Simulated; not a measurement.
# The cost of calculations on C2H2AlLi

C2H2AlLi (SMILES [Li][C]#[C][AlH2]) has 6 atoms, and is taken here as neutral and with spin multiplicity 1. A run at the CCSD(T)/def2-TZVPP level (151 basis functions) finished in 11 s, on 2 threads of an Arm Neoverse V1.

Neighbour distances: Al–C 1.89 Å, C–C 1.24 Å, Li–C 1.89 Å, Al–H 1.59 Å. Single points, computed with an electronic-structure code. Each run used 2 threads of an Arm Neoverse V1.

| Method | Basis | Energy (hartree) | Correlation energy (hartree) | HOMO–LUMO gap (eV) | Dipole (D) | Wall time | Notes |
| --- | --- | --- | --- | --- | --- | --- | --- |
| PBE0 | def2-TZVPD (152 functions) | −327.09631 | – | 5.16 | 7.74 | 2.9 s | also forces |
| CCSD(T) | def2-TZVPP (151 functions) | −326.71122 | −0.45928 | – | – | 11 s | 7 frozen orbitals |

No ratio is drawn from the two times, since the runs differ in settings.

Another geometry was used too. Neighbour distances: Al–C 1.93 Å, C–C 1.23 Å, Li–C 1.86 Å, Al–H 1.56 Å. Single point, computed with an electronic-structure code. Settings: def2-SVP (65 functions); no search from other starts. r²SCAN-D4 took 1.1 s on 2 threads of an Arm Neoverse V1. Result: energy −327.07089 hartree.

The CCSD(T)/def2-TZVPP run was launched with `dft run input.yaml --threads 2 --pin off --max-ram 4350MiB --events-out events.jsonl --progress --plain --runs-dir runs`.

Times are wall-clock times, each measured once on a shared host, where other jobs can slow it. The times of the program are those of a development build of December 2026. Unless noted, its times include a search for a lower state from other starts. The results hold for the settings shown, and need not be converged.
